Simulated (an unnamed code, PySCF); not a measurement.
# What PBE and CCSD(T) cost for C5H10O

C5H10O (SMILES CCCC(C)=O) has 16 atoms, and is taken here as neutral and with spin multiplicity 1. A run at the CCSD(T)/def2-TZVPP level (326 basis functions) needed 10 s in the unnamed code, on one NVIDIA H100 GPU and 2 threads of an AMD EPYC 7R13 (Zen 3).

Neighbour distances: C–O 1.21 Å, C–C 1.51 to 1.53 Å, C–H 1.09 to 1.10 Å. Single points, computed with the unnamed code. Each one ran with one NVIDIA H100 GPU and 2 threads of an AMD EPYC 7R13 (Zen 3).

| Method | Basis | Energy (hartree) | Correlation energy (hartree) | HOMO–LUMO gap (eV) | Dipole (D) | Wall time | Notes |
| --- | --- | --- | --- | --- | --- | --- | --- |
| PBE-D4 | def2-TZVPP (326 functions) | −271.53996 | – | 3.97 | 2.94 | 3.9 s | also forces |
| r²SCAN-D4 | def2-TZVPP (326 functions) | −271.72701 | – | 4.52 | 3.05 | 4.2 s | also forces |
| B3LYP-D4 | def2-TZVPP (326 functions) | −271.91400 | – | 6.23 | 3.07 | 6.0 s | also forces |
| PBE0-D4 | def2-TZVPP (326 functions) | −271.57032 | – | 6.74 | – | 3.6 s |  |
| ωB97X-V | def2-TZVPP (326 functions) | −271.80659 | – | 11.55 | – | 5.5 s |  |
| B2PLYP | def2-TZVPP (326 functions) | −271.64806 | – | – | – | 7.0 s | 6 frozen orbitals |
| MP2 | def2-QZVPP (642 functions) | −271.30881 | −1.16004 | – | – | 6.5 s | 6 frozen orbitals |
| CCSD(T) | def2-TZVPP (326 functions) | −271.32110 | −1.18498 | – | – | 10 s | 6 frozen orbitals |

No ratio to PBE-D4/def2-TZVPP is drawn for the higher levels, because of different settings or a GPU on a shared host.

Another geometry was used too. Neighbour distances: C–O 1.21 Å, C–C 1.51 to 1.52 Å, C–H 1.10 to 1.11 Å. NMR calculations, run with PySCF 2.14.0 (with in-house routines). Settings: pcSseg-1 (152 functions); density fitting.

| Method | Mean C shielding (ppm) | Mean H shielding (ppm) | HOMO–LUMO gap (eV) |
| --- | --- | --- | --- |
| PBE | 115.4 | 29.57 | 4.12 |
| WP04 | 106.8 | 29.99 | 5.69 |

The CCSD(T)/def2-TZVPP run was launched with `dft run in.yaml --threads 2 --pin off --events-out ev --progress --plain --max-ram 32768MiB --backend cuda --devices 0, --max-vram 18GiB`.

Each time is the wall time of a single run on a shared host, where other jobs can slow it. Other jobs may have used the GPU too. The unnamed code was a development build of December 2026, and later builds may differ in speed. Unless noted, its times include a search for a lower state from other starts. Results belong to these settings; their convergence is not shown here.
